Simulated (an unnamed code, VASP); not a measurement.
# How long does r²SCAN take for Al8P7?

The system is a supercell of composition Al8P7. A run at the r²SCAN level (15 atoms, 4×4×4 k mesh) took 2.1 min in the unnamed code, on 2 threads of an Arm Neoverse V2, building on an earlier run.

Cell: 15 atoms, edges of 7.676 Å, angles of 60°, 21.32 Å³ per atom. Single point with forces and stress, computed with VASP 6.6.1. Settings: plane waves to 520 eV with PAW (Al, P); a 2×2×2 k mesh; no spin polarisation; PBE. Result: no gap, pressure 0.9 GPa, largest force 0.010 eV/Å.

Another structure of this composition: 15 atoms, edges of 7.752 Å, angles of 60°, 21.96 Å³ per atom. Single point with forces, stress, DOS, Bader charges, populations and fields on a grid, computed with the unnamed code. Settings: plane waves to 500 eV with PAW; a 4×4×4 k mesh; spin-polarised; started from an earlier run. r²SCAN took 2.1 min on 2 threads of an Arm Neoverse V2. Result: no gap, pressure −1.4 GPa, largest force 0.426 eV/Å, net moment 0.15 μB.

The r²SCAN run was launched with `dft run input.yaml --threads 2 --pin off --max-ram 5120MiB --backend cpu --events-out ev --progress --plain --runs-dir out`.

Each time is the wall time of a single run on a shared host, where other jobs can slow it. The unnamed code was a development build of December 2026, and later builds may differ in speed. The 2×2×2 mesh is coarse, and a denser one would cost more. The results hold for the settings shown, and need not be converged.
